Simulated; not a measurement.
Sb2H4 at 3 levels of theory: results, times and hardware

Sb2H4 has 6 atoms, and is taken here with a charge of −1 and with spin multiplicity 2. A run at the PBE0-D4/def2-TZVPD level (148 basis functions) took 4.6 s, on 4 threads of an Arm Neoverse V2.

Neighbour distances: Sb–Sb 2.87 Å, Sb–H 1.72 Å. Single points, run with an electronic-structure code. Settings: def2-TZVPD (148 functions); unrestricted; core potential. Each one ran with 4 threads of an Arm Neoverse V2.

Method     Energy (hartree)  Wall time  Notes
PBE-D4     −482.89341        1.9 s      no search from other starts; started from an earlier run
r²SCAN-D4  −483.09049        4.6 s      no search from other starts; started from an earlier run
PBE0-D4    −482.91663        4.6 s

No ratio to PBE-D4 is drawn for r²SCAN-D4 or PBE0-D4, because of different settings or a start from an earlier run. The highest filled level lies above zero in at least one run, where the extra charge is then held only by the finite basis.

The PBE0-D4 run was launched with:
    dft run in.yaml --threads 4 --pin off --events-out ev --progress --plain --max-ram 3916MiB

Times are wall-clock times, each measured once on a shared host, where other jobs can slow it. The program was a development build of December 2026, and later builds may differ in speed. Unless noted, its times include a search for a lower state from other starts. Results belong to these settings; their convergence is not shown here.
